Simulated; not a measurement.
# What PBEsol and HSE06 cost for C127S

The system is a supercell of composition C127S with a charge of +1 per cell. A run at the HSE06 level (128 atoms, 1×1×1 shifted k mesh) finished in 27 s, on one NVIDIA GB200 GPU and 8 threads of an Arm Neoverse V2. Every run below took under a minute.

Cell: 128 atoms, edges of 10.052 Å, angles of 60°, 5.61 Å³ per atom. Single point with forces, populations and analysis of states, run with an electronic-structure code. Settings: plane waves to 420 eV with PAW; a 1×1×1 shifted k mesh; spin-polarised; symmetry off. HSE06 took 27 s on one NVIDIA GB200 GPU and 8 threads of an Arm Neoverse V2. Result: largest force 0.266 eV/Å.

At one k point in this cell, the results of HSE06 may be off.

Starting cell: 128 atoms, edges of 10.052 Å, angles of 60°, 5.61 Å³ per atom. Its atoms' positions may differ from those above. Relaxation of the atoms, run with an electronic-structure code. Further output: populations. Settings: plane waves to 420 eV with PAW; a 1×1×1 shifted k mesh; spin-polarised; symmetry off. PBEsol took 19 s on one NVIDIA GB200 GPU and 8 threads of an Arm Neoverse V2. Result: gap 0.81 eV, net moment 1.00 μB.

The HSE06 run was launched with `dft run in.yaml --threads 8 --pin off --max-ram 118750MiB --runs-dir r --events-out ev --progress --plain --backend cuda --devices 0, --max-vram 170GiB`.

Times are wall-clock times, each measured once on a shared host, where other jobs can slow it. Other jobs may have used the GPU too. The program was a development build of December 2026, and later builds may differ in speed. With spin, its times can include a search for a lower state. Gaps lie between the cell's highest filled and lowest empty level on the k mesh. The 1×1×1 mesh is coarse, and a denser one would cost more. The results hold for the settings shown, and need not be converged.
